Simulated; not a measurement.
# What HF and r²SCAN cost for NbHO2F2

NbHO2F2 has 6 atoms, and is taken here as neutral and with spin multiplicity 1. A run at the r²SCAN-D4/def2-SVP level (92 basis functions) finished in 1.6 s, on 2 threads of an Intel Xeon Platinum 8259CL (Cascade Lake). Every run below took under ten seconds.

Neighbour distances: Nb–F 1.84 to 2.48 Å, Nb–O 1.71 Å, F–H 0.96 Å. Single points, run with an electronic-structure code. Hardware for each run: 2 threads of an Intel Xeon Platinum 8259CL (Cascade Lake).
- r²SCAN-D4 (def2-SVP, 92 functions; no search from other starts; core potential): 1.6 s; energy −407.48256 hartree, HOMO–LUMO gap 3.73 eV
- HF (STO-3G, 48 functions): 0.54 s; energy −4060.48070 hartree

No ratio is drawn from the two times, since the runs differ in settings.

The r²SCAN-D4/def2-SVP run was launched with `dft run input.yaml --threads 2 --pin off --max-ram 5220MiB --events-out events.jsonl --progress --plain --runs-dir runs`.

Each time is the wall time of a single run on a shared host, where other jobs can slow it. The program was a development build of December 2026, and later builds may differ in speed. Unless noted, its times include a search for a lower state from other starts. Results belong to these settings; their convergence is not shown here.
